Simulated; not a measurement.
# Timings for GeSiNH5O: PBE, CCSD(T) and more

GeSiNH5O (SMILES O[SiH]1[NH][GeH2]1) has 9 atoms, and is taken here as neutral and with spin multiplicity 1. A run at the CCSD(T)/def2-TZVPP level (222 basis functions) took 86 s, on 4 threads of an Arm Neoverse V2. Every run below took under five minutes.

Neighbour distances include: Ge–Si 2.30 Å, Ge–N 1.90 Å, Si–O 1.64 Å, Si–N 1.68 Å. Single points, computed with an electronic-structure code. Hardware for each run: 4 threads of an Arm Neoverse V2.

| Method | Basis | Energy (hartree) | Correlation energy (hartree) | HOMO–LUMO gap (eV) | Dipole (D) | Wall time | Notes |
| --- | --- | --- | --- | --- | --- | --- | --- |
| PBE-D4 | def2-TZVPP (222 functions) | −2498.98091 | – | 4.61 | 1.25 | 1.9 s | also forces |
| r²SCAN-D4 | def2-TZVPP (222 functions) | −2499.48871 | – | 5.09 | 1.29 | 3.5 s | also forces |
| B3LYP-D4 | def2-TZVPP (222 functions) | −2499.66741 | – | 6.08 | 1.31 | 3.3 s | also forces |
| PBE0-D4 | def2-TZVPP (222 functions) | −2499.06444 | – | 6.51 | – | 2.2 s |  |
| ωB97X-V | def2-TZVPP (222 functions) | −2499.30609 | – | 10.74 | – | 6.0 s |  |
| B2PLYP | def2-TZVPP (222 functions) | −2499.00653 | – | – | – | 4.0 s | 16 frozen orbitals |
| MP2 | def2-QZVPP (423 functions) | −2497.81941 | −1.13301 | – | – | 14 s | 16 frozen orbitals |
| CCSD(T) | def2-TZVPP (222 functions) | −2497.50951 | −0.88095 | – | – | 86 s | 16 frozen orbitals |

At the same numerical settings on the same kind of machine, r²SCAN-D4/def2-TZVPP took about 1.9 times as long as PBE-D4/def2-TZVPP, and B3LYP-D4/def2-TZVPP about 1.8 times. No ratio to PBE-D4/def2-TZVPP is drawn for the other higher levels, since the runs differ in settings.

The CCSD(T)/def2-TZVPP run was launched with `dft run in.yaml --threads 4 --pin off --events-out ev --progress --plain --max-ram 10444MiB`.

Each time is the wall time of a single run on a shared host, where other jobs can slow it. The program was a development build of December 2026, and later builds may differ in speed. Unless noted, its times include a search for a lower state from other starts. The results hold for the settings shown, and need not be converged.
